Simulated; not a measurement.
# Timings for Ga31SiN32: PBEsol and HSE06

The system is a supercell of composition Ga31SiN32. A run at the HSE06 level (64 atoms, 1×1×1 shifted k mesh) finished in 52 s, on one NVIDIA GB300 GPU and 8 threads of an Arm Neoverse V2. Every run below took under a minute.

Cell: 64 atoms, edges of 8.996 Å, angles of 90°, 11.38 Å³ per atom. Single point with forces, populations and analysis of states, run with an electronic-structure code. Settings: plane waves to 420 eV with PAW; a 1×1×1 shifted k mesh; spin-polarised; symmetry off. HSE06 took 52 s on one NVIDIA GB300 GPU and 8 threads of an Arm Neoverse V2. Result: gap 0.36 eV, largest force 0.138 eV/Å, net moment 1.00 μB.

At one k point in this cell, the results of HSE06 may be off.

Starting cell: 64 atoms, edges of 8.996 Å, angles of 90°, 11.38 Å³ per atom. Its atoms' positions may differ from those above. Relaxation of the atoms, run with an electronic-structure code. Further output: populations. Settings: plane waves to 420 eV with PAW; a 1×1×1 shifted k mesh; spin-polarised; symmetry off. PBEsol took 7.2 s on one NVIDIA GB300 GPU and 8 threads of an Arm Neoverse V2. Result: gap 0.04 eV, net moment 0.72 μB.

The HSE06 run was launched with `dft run in.yaml --threads 8 --pin off --max-ram 118750MiB --runs-dir r --events-out ev --progress --plain --backend cuda --devices 0,`.

Times are wall-clock times, each measured once on a host shared with other jobs, which makes it rough. Other jobs may have used the GPU too. The times of the program are those of a development build of December 2026. With spin, its times can include a search for a lower state. Gaps lie between the cell's highest filled and lowest empty level on the k mesh. The 1×1×1 mesh is coarse, and a denser one would cost more. Results belong to these settings; their convergence is not shown here.
